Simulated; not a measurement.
# C3H3F3O3: results and run times by method

C3H3F3O3 (SMILES O=COCOC(F)(F)F) has 12 atoms, and is taken here as neutral and with spin multiplicity 1. A run at the CCSD(T)/def2-SVP level (141 basis functions) took 56 s, on 4 threads of an Arm Neoverse V1. Every run below took under a minute.

Neighbour distances: C–F 1.33 to 1.35 Å, C–O 1.21 to 1.42 Å, C–H 1.10 to 1.12 Å. Single points, computed with an electronic-structure code. Hardware for each run: 4 threads of an Arm Neoverse V1.

| Method | Basis | Energy (hartree) | Correlation energy (hartree) | Wall time | Notes |
| --- | --- | --- | --- | --- | --- |
| MP2 | def2-TZVPP (321 functions) | −640.45602 | −1.91379 | 9.6 s | 9 frozen orbitals |
| CCSD(T) | def2-SVP (141 functions) | −639.31867 | −1.55586 | 56 s | 9 frozen orbitals |

No cost ratio is given, since the runs differ in settings.

Another geometry was used too. Neighbour distances: C–F 1.32 to 1.35 Å, C–O 1.19 to 1.43 Å, C–H 1.10 Å. Single point, computed with an electronic-structure code. Settings: def2-SVP (141 functions); no search from other starts. r²SCAN-D4 took 2.0 s on 4 threads of an Arm Neoverse V1. Result: energy −640.55141 hartree.

The CCSD(T)/def2-SVP run was launched with `dft run input.yaml --threads 4 --pin off --max-ram 7830MiB --events-out events.jsonl --progress --plain --runs-dir runs`.

Times are wall-clock times, each measured once on a host shared with other jobs, which makes it rough. The program was a development build of December 2026, and later builds may differ in speed. Unless noted, its times include a search for a lower state from other starts. The results hold for the settings shown, and need not be converged.
